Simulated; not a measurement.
# Ti4P: results and run times by method

The system is a crystal of composition Ti4P. A run at the r²SCAN level (5 atoms, 8×8×8 k mesh) needed 59 s, on 1 thread of an Arm Neoverse N1.

Cell: 5 atoms, space group I422, edges of 4.791 Å, angles of 105.8°, 105.8° and 117°, 16.71 Å³ per atom. Single points with forces and stress, computed with an electronic-structure code. Settings: an 8×8×8 k mesh; no spin polarisation. Hardware for each run: 1 thread of an Arm Neoverse N1.

| Method | Basis | Gap (eV) | Pressure (GPa) | Largest force (eV/Å) | Wall time | Notes |
| --- | --- | --- | --- | --- | --- | --- |
| PBE | PAW, 420 eV | none | 0.0 | 0.000 | 3.4 min | also bands on a path, DOS, Bader charges, populations and fields on a grid |
| r²SCAN | PAW, 500 eV | none | −0.9 | 0.053 | 59 s |  |

No cost ratio is given, since the runs differ in settings.

The r²SCAN run was launched with `dft run input.yaml --threads 1 --pin off --max-ram 2560MiB --backend cpu --events-out ev --progress --plain --runs-dir out`.

Each time is the wall time of a single run on a host shared with other jobs, which makes it rough. The program was a development build of December 2026, and later builds may differ in speed. Results belong to these settings; their convergence is not shown here.
